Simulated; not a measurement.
# Timings for C2HF3N: PBE, MP2 and more

C2HF3N (SMILES [NH+]#CC(F)(F)F) has 7 atoms, and is taken here with a charge of +1 and with spin multiplicity 1. A run at the MP2/def2-QZVPP level (366 basis functions) finished in 11 s, on 4 threads of an Arm Neoverse V1.

Neighbour distances: C–F 1.30 Å, C–N 1.13 Å, C–C 1.56 Å, N–H 1.01 Å. Single points, computed with an electronic-structure code. Each one ran with 4 threads of an Arm Neoverse V1.

| Method | Basis | Energy (hartree) | Correlation energy (hartree) | Wall time | Notes |
| --- | --- | --- | --- | --- | --- |
| LDA | def2-TZVPP | −427.89813 | – | 0.80 s |  |
| PBE-D4 | def2-TZVPP | −430.49142 | – | 1.3 s |  |
| r²SCAN-D4 | def2-TZVPP | −430.72583 | – | 2.8 s |  |
| B3LYP-D4 | def2-TZVPP | −430.91879 | – | 1.8 s |  |
| PBE0-D4 | def2-SVP (89 functions) | −429.97451 | – | 0.63 s |  |
| ωB97M-V | def2-TZVPP | −430.81446 | – | 5.3 s |  |
| B2PLYP | def2-TZVPP | −430.66002 | – | 3.2 s | 6 frozen orbitals |
| MP2 | def2-QZVPP (366 functions) | −430.27719 | −1.32235 | 11 s | 6 frozen orbitals |
| CCSD(T) | def2-TZVPP | −430.20701 | −1.27055 | 94 s | 6 frozen orbitals |

On like hardware and at like settings, ωB97M-V/def2-TZVPP took about 4.2 times as long as PBE-D4/def2-TZVPP, B2PLYP/def2-TZVPP about 2.5 times and CCSD(T)/def2-TZVPP about 74 times. No ratio to PBE-D4/def2-TZVPP is drawn for PBE0-D4/def2-SVP or MP2/def2-QZVPP, since the runs differ in settings.

The MP2/def2-QZVPP run was launched with `dft run input.yaml --threads 4 --pin off --max-ram 10240MiB --backend cpu --events-out ev --progress --plain --runs-dir out`.

Times are wall-clock times, each measured once on a host shared with other jobs, which makes it rough. The program was a development build of December 2026, and later builds may differ in speed. Unless noted, its times include a search for a lower state from other starts. Results belong to these settings; their convergence is not shown here.
